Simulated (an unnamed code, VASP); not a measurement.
# C52Sb at 3 levels of theory: results, times and hardware

The system is a supercell of composition C52Sb with a charge of −1 per cell. A run at the HSE06 level (53 atoms, 1×1×1 shifted k mesh) took 7.7 min in VASP, with 1 MPI rank on an Intel Xeon (Emerald Rapids).

Cell: 53 atoms, edges of 7.577 Å, angles of 60°, 5.80 Å³ per atom. Single points with forces and stress, computed with VASP 6.6.1. Settings: plane waves to 520 eV with PAW (C, Sb); no spin polarisation; symmetry off. Each one ran with 1 MPI rank on an Intel Xeon (Emerald Rapids).

| Method | k mesh | Largest force (eV/Å) | Wall time | Notes |
| --- | --- | --- | --- | --- |
| PBE | 2×2×2 shifted | 0.144 | 4.6 min |  |
| HSE06 | 1×1×1 shifted | 0.332 | 7.7 min | PRECFOCK = Fast |

No ratio is drawn from the two times, since the runs differ in settings. The time of HSE06 includes a first step with PBE, which took 80 s.

The cell is the same as above. Single points with forces, run with the unnamed code. Settings: a 2×2×2 shifted k mesh; no spin polarisation. Hardware for each run: 8 threads of an Intel Xeon Platinum 8259CL (Cascade Lake).

| Method | Basis | Gap (eV) | Largest force (eV/Å) | Notes |
| --- | --- | --- | --- | --- |
| PBE | PAW (an earlier set), 420 eV | 3.02 | 0.014 | started from an earlier run; also populations and analysis of states |
| r²SCAN | PAW (an earlier set), 500 eV | 3.29 | 0.290 |  |

Each step of the HSE06 run was launched with `mpirun -np 1 vasp_std > vasp.out`.

Each time is the wall time of a single run on a shared host, where other jobs can slow it. Gaps lie between the cell's highest filled and lowest empty level on the k mesh. The 1×1×1 mesh is coarse, and a denser one would cost more. Results belong to these settings; their convergence is not shown here.
